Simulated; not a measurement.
Timings for C3H3Na: HF and r²SCAN

C3H3Na has 7 atoms, and is taken here as neutral and with spin multiplicity 1. A run at the r²SCAN-D4/def2-SVP level (72 basis functions) needed 1.1 s, on 1 thread of an Intel Xeon Platinum 8488C (Sapphire Rapids). Every run below took under ten seconds.

Neighbour distances: Na–C 2.27 to 2.96 Å, C–C 1.27 to 1.32 Å, C–H 1.08 Å. Single points, run with an electronic-structure code. Each run used 1 thread of an Intel Xeon Platinum 8488C (Sapphire Rapids).

Method     Basis                    Energy (hartree)  Wall time  Notes
r²SCAN-D4  def2-SVP (72 functions)  −278.08320        1.1 s      no search from other starts
HF         STO-3G (27 functions)    −273.67296        0.12 s

No cost ratio is given, since the runs differ in settings.

The r²SCAN-D4/def2-SVP run was launched with:
    dft run input.yaml --threads 1 --pin off --max-ram 2610MiB --events-out events.jsonl --progress --plain --runs-dir runs

Each time is the wall time of a single run on a host shared with other jobs, which makes it rough. The times of the program are those of a development build of December 2026. Unless noted, its times include a search for a lower state from other starts. The results hold for the settings shown, and need not be converged.
